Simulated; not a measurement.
# C2H6Cu at 3 levels of theory: results, times and hardware

C2H6Cu has 9 atoms, and is taken here with a charge of −1 and with spin multiplicity 3, which need not be its ground state. A run at the PBE0-D4/def2-TZVPD level (176 basis functions) took 18 s, on 4 threads of an Arm Neoverse V2. Every run below took under a minute.

Neighbour distances: Cu–C 1.96 Å, C–H 1.10 Å. Single points, computed with an electronic-structure code. Settings: def2-TZVPD (176 functions); unrestricted; no search from other starts. Hardware for each run: 4 threads of an Arm Neoverse V2.
- PBE-D4 (started from an earlier run): 17 s; energy −1719.91752 hartree
- r²SCAN-D4 (started from an earlier run): 26 s; energy −1720.20825 hartree
- PBE0-D4: 18 s; energy −1719.92537 hartree

No ratio to PBE-D4 is drawn for r²SCAN-D4 or PBE0-D4, because of different settings or a start from an earlier run. The highest filled level lies above zero in at least one run, where the extra charge is then held only by the finite basis.

The PBE0-D4 run was launched with `dft run in.yaml --threads 4 --pin off --events-out ev --progress --plain --max-ram 3916MiB`.

Times are wall-clock times, each measured once on a shared host, where other jobs can slow it. The program was a development build of December 2026, and later builds may differ in speed. The results hold for the settings shown, and need not be converged.
